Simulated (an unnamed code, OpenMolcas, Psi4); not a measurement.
# What PBE and CCSD(T) cost for SiCl3

SiCl3 (SMILES Cl[Si+](Cl)Cl) has 4 atoms, and is taken here with a charge of +1 and with spin multiplicity 3, which need not be its ground state. A run at the CCSD(T)/aug-cc-pVDZ level (108 basis functions) took 4.2 min in the unnamed code, on 1 thread of an Arm Neoverse V2.

Neighbour distances: Si–Cl 1.95 Å. Single points, run with the unnamed code. Settings: aug-cc-pVDZ (108 functions); unrestricted. Hardware for each run: 1 thread of an Arm Neoverse V2.

| Method | Energy (hartree) | Correlation energy (hartree) | Wall time | Notes |
| --- | --- | --- | --- | --- |
| PBE | −1669.02588 | – | 43 s |  |
| revPBE | −1669.42161 | – | 47 s |  |
| r²SCAN | −1669.61444 | – | 1.7 min |  |
| HF | −1667.05863 | – | 79 s |  |
| B3LYP | −1669.77405 | – | 2.1 min |  |
| HSE06 | −1669.11916 | – | 54 s |  |
| PBE0 | −1669.14698 | – | 38 s |  |
| PBE-QIDH | −1668.73184 | – | 3.5 min | 20 frozen orbitals |
| MP2 | −1667.54061 | −0.48198 | 86 s | 20 frozen orbitals |
| RPA@PBE | −1667.86565 | −0.86286 | 73 s | 20 frozen orbitals |
| CCSD(T) | −1667.61698 | −0.55834 | 4.2 min | 20 frozen orbitals |

No ratio to PBE is drawn for the higher levels, because of different settings or searches for a lower state. MP2 gives 86 % of the correlation energy of CCSD(T). The T1 diagnostic reaches 0.093, so coupled cluster is less dependable here than usual.

The geometry is the same as above. Single points, run with Psi4 1.11. Settings: aug-cc-pVDZ (108 functions); unrestricted.

| Method | Energy (hartree) | Correlation energy (hartree) | Notes |
| --- | --- | --- | --- |
| PBE | −1669.02588 | – | also forces |
| r²SCAN | −1669.61424 | – | also forces |
| HF | −1667.03832 | – | also forces |
| PBE0 | −1669.14698 | – |  |
| DSD-PBEP86 | −1668.40989 | – | 20 frozen orbitals; density fitting for correlation |
| MP2 | −1667.55968 | −0.52135 | 20 frozen orbitals |
| MP3 | −1667.59779 | −0.55946 | 20 frozen orbitals |
| CCSD | −1667.59581 | −0.55749 | 20 frozen orbitals |

No ratio to PBE is drawn for the higher levels, since the runs differ in hardware or settings. MP2 gives 94 % of the correlation energy of CCSD.

The geometry is the same as above. Single points, run with OpenMolcas 26.06. Settings: aug-cc-pVDZ (108 functions); unrestricted. Each one ran with 1 thread of an Arm Neoverse V2.

| Method | Energy (hartree) |
| --- | --- |
| PBE | −1669.02588 |
| r²SCAN | −1669.61447 |
| HF | −1667.03832 |
| PBE0 | −1669.14698 |

The CCSD(T) run was launched with `dft run job.yaml --threads 1 --pin off --max-ram 3480MiB --events-out events.jsonl --progress --plain --runs-dir runs`.

Each time is the wall time of a single run on a host shared with other jobs, which makes it rough. The unnamed code was a development build of December 2026, and later builds may differ in speed. Unless noted, its times include a search for a lower state from other starts. Results belong to these settings; their convergence is not shown here.
